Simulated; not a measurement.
# What HF and r²SCAN cost for SnSiHClF

SnSiHClF (SMILES [F][Sn](=[SiH-])[Cl]) has 5 atoms, and is taken here with a charge of −1 and with spin multiplicity 1. A run at the r²SCAN-D4/def2-SVPD level (114 basis functions) took 1.1 s, on 2 threads of an Intel Xeon 6975P-C (Granite Rapids). Every run below took under ten seconds.

Neighbour distances: Sn–Cl 2.65 Å, Sn–Si 2.62 Å, Sn–F 2.22 Å, Si–H 1.55 Å. Single points, computed with an electronic-structure code. Hardware for each run: 2 threads of an Intel Xeon 6975P-C (Granite Rapids).

| Method | Basis | Energy (hartree) | HOMO–LUMO gap (eV) | Wall time | Notes |
| --- | --- | --- | --- | --- | --- |
| r²SCAN-D4 | def2-SVPD (114 functions) | −1064.21381 | 0.51 | 1.1 s | no search from other starts; core potential |
| HF | STO-3G (51 functions) | −6801.94021 | – | 0.36 s |  |

No ratio is drawn from the two times, since the runs differ in settings.

The r²SCAN-D4/def2-SVPD run was launched with `dft run input.yaml --threads 2 --pin off --max-ram 4350MiB --events-out events.jsonl --progress --plain --runs-dir runs`.

Times are wall-clock times, each measured once on a host shared with other jobs, which makes it rough. The program was a development build of December 2026, and later builds may differ in speed. Unless noted, its times include a search for a lower state from other starts. The results hold for the settings shown, and need not be converged.
